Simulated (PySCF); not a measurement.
# C5H9NS at 2 levels of theory: results, times and hardware

C5H9NS (SMILES CN(C)C=CC=S) has 16 atoms, and is taken here as neutral and with spin multiplicity 1. An NMR calculation at the CAM-B3LYP/pcSseg-1 level (171 basis functions) took 17 s in PySCF, on 1 thread of an AMD EPYC 9R45 (Zen 5).

Neighbour distances: C–S 1.65 Å, C–N 1.34 to 1.44 Å, C–C 1.37 to 1.41 Å, C–H 1.08 to 1.09 Å. NMR calculation, computed with PySCF 2.14.0 (with in-house routines). Settings: pcSseg-1 (171 functions); density fitting. CAM-B3LYP took 17 s on 1 thread of an AMD EPYC 9R45 (Zen 5). Result: mean C shielding 66.0 ppm, mean H shielding 27.01 ppm, HOMO–LUMO gap 6.26 eV.

Another geometry was used too. Neighbour distances: C–S 1.65 Å, C–N 1.34 to 1.44 Å, C–C 1.37 to 1.40 Å, C–H 1.08 to 1.10 Å. NMR calculation, run with PySCF 2.14.0 (with in-house routines). Settings: pcSseg-1 (171 functions); density fitting; continuum solvent, chloroform. BP86 took 16 s on 1 thread of an Intel Xeon Platinum 8581C (Emerald Rapids). Result: mean C shielding 67.7 ppm, mean H shielding 26.94 ppm, HOMO–LUMO gap 2.14 eV.

Each time is the wall time of a single run on a host shared with other jobs, which makes it rough. Results belong to these settings; their convergence is not shown here.
